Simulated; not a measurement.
# The cost of calculations on Ga16As9P7

The system is a periodic cell of composition Ga16As9P7. A run at the HSE06 level (64 atoms, 1×1×1 k mesh) took 40 s, on one NVIDIA GB300 GPU and 8 threads of an Arm Neoverse V2.

Cell: 64 atoms, space group P1, edges of 11.121 Å, angles of 90°, 21.49 Å³ per atom. Single point with forces, populations and analysis of states, run with an electronic-structure code. Settings: plane waves to 420 eV with PAW; a 1×1×1 k mesh; no spin polarisation. HSE06 took 40 s on one NVIDIA GB300 GPU and 8 threads of an Arm Neoverse V2. Result: gap 1.99 eV, largest force 0.087 eV/Å.

Starting cell: 64 atoms, space group P1, edges of 11.125 Å, angles of 90°, 21.51 Å³ per atom. Relaxation of the atoms and part of the cell, run with an electronic-structure code. Further output: populations. Settings: plane waves to 420 eV with PAW; a 1×1×1 shifted k mesh; no spin polarisation; symmetry off. PBEsol took 8.5 s on one NVIDIA GB300 GPU and 8 threads of an Arm Neoverse V2. Result: relaxed volume 21.49 Å³/atom, gap 1.51 eV.

The HSE06 run was launched with `dft run in.yaml --threads 8 --pin off --max-ram 118750MiB --runs-dir r --events-out ev --progress --plain --backend cuda --devices 0,`.

Each time is the wall time of a single run on a host shared with other jobs, which makes it rough. Other jobs may have used the GPU too. The times of the program are those of a development build of December 2026. Gaps are read on the k mesh, which can miss the band edges. Results belong to these settings; their convergence is not shown here.
